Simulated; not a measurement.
# Timings for C9H16Hf: PBE, PBE0 and more

C9H16Hf has 26 atoms, and is taken here as neutral and with spin multiplicity 3, which need not be its ground state. A run at the PBE0-D4/def2-TZVP level (415 basis functions) needed 26 s, on one NVIDIA H100 GPU and 2 threads of an AMD EPYC 7R13 (Zen 3). Every run below took under a minute.

Neighbour distances: Hf–C 2.23 to 2.55 Å, C–C 1.42 to 1.50 Å, C–H 1.09 to 1.11 Å. Single points, run with an electronic-structure code. Settings: def2-TZVP (415 functions); unrestricted; no search from other starts; density fitting; core potential. Each one ran with one NVIDIA H100 GPU and 2 threads of an AMD EPYC 7R13 (Zen 3).
- PBE-D4 (started from an earlier run): 30 s; energy −400.16665 hartree
- r²SCAN-D4 (started from an earlier run): 29 s; energy −400.42592 hartree
- PBE0-D4: 26 s; energy −400.17291 hartree

No ratio to PBE-D4 is drawn for r²SCAN-D4 or PBE0-D4, because of different settings or a start from an earlier run. A busy host probably lengthened the runs of PBE-D4 and PBE0-D4.

The PBE0-D4 run was launched with `dft run in.yaml --threads 2 --pin off --events-out ev --progress --plain --max-ram 32768MiB --backend cuda --devices 0, --max-vram 18GiB`.

Each time is the wall time of a single run on a shared host, where other jobs can slow it. Other jobs may have used the GPU too. The program was a development build of December 2026, and later builds may differ in speed. Results belong to these settings; their convergence is not shown here.
